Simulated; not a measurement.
# Timings for ZrPtSn: PBE and r²SCAN

The system is a crystal of composition ZrPtSn. A relaxation of cell and atoms at the r²SCAN level (3 atoms, 8×8×8 k mesh) finished in 56 s, on 1 thread of an Arm Neoverse V1. Every run below took under a minute.

Starting cell: 3 atoms, space group F-43m, edges of 4.512 Å, angles of 60°, 21.65 Å³ per atom. Relaxations of cell and atoms, run with an electronic-structure code. Settings: an 8×8×8 k mesh; no spin polarisation.

| Method | Basis | Relaxed volume (Å³/atom) | Gap (eV) | Wall time | Hardware |
| --- | --- | --- | --- | --- | --- |
| PBE | PAW, 420 eV | 21.96 | 0.97 | 29 s | 1 thread, Arm Neoverse V2 |
| r²SCAN | PAW, 500 eV | 21.62 | 1.12 | 56 s | 1 thread, Arm Neoverse V1 |

No ratio is drawn from the two times, since the runs differ in hardware and settings.

The r²SCAN run was launched with `dft run input.yaml --threads 1 --pin off --max-ram 2560MiB --backend cpu --events-out ev --progress --plain --runs-dir out`.

Each time is the wall time of a single run on a shared host, where other jobs can slow it. The times of the program are those of a development build of December 2026. Gaps are read on the k mesh, which can miss the band edges. Results belong to these settings; their convergence is not shown here.
